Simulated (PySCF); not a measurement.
# How long does PBE0 take for C8H9FO?

C8H9FO (SMILES C#CC1CC(F)C1=COC) has 19 atoms, and is taken here as neutral and with spin multiplicity 1. An NMR calculation at the PBE0/pcSseg-1 level (215 basis functions) finished in 55 s in PySCF, on 1 thread of an Intel Xeon Platinum 8259CL (Cascade Lake).

Neighbour distances: C–F 1.38 Å, C–O 1.33 to 1.41 Å, C–C 1.21 to 1.56 Å, C–H 1.07 to 1.10 Å. NMR calculations, run with PySCF 2.14.0 (with in-house routines). Settings: pcSseg-1 (215 functions); density fitting. Each run used 1 thread of an Intel Xeon Platinum 8259CL (Cascade Lake).

| Method | Mean C shielding (ppm) | Mean H shielding (ppm) | HOMO–LUMO gap (eV) | Wall time | Notes |
| --- | --- | --- | --- | --- | --- |
| PBE0 | 104.1 | 27.49 | 6.58 | 55 s | also field gradients |
| mPW1PW91 | 103.3 | 27.54 | 6.59 | 51 s |  |

No ratio is drawn from the two times, since the runs differ in settings.

Times are wall-clock times, each measured once on a shared host, where other jobs can slow it. Results belong to these settings; their convergence is not shown here.
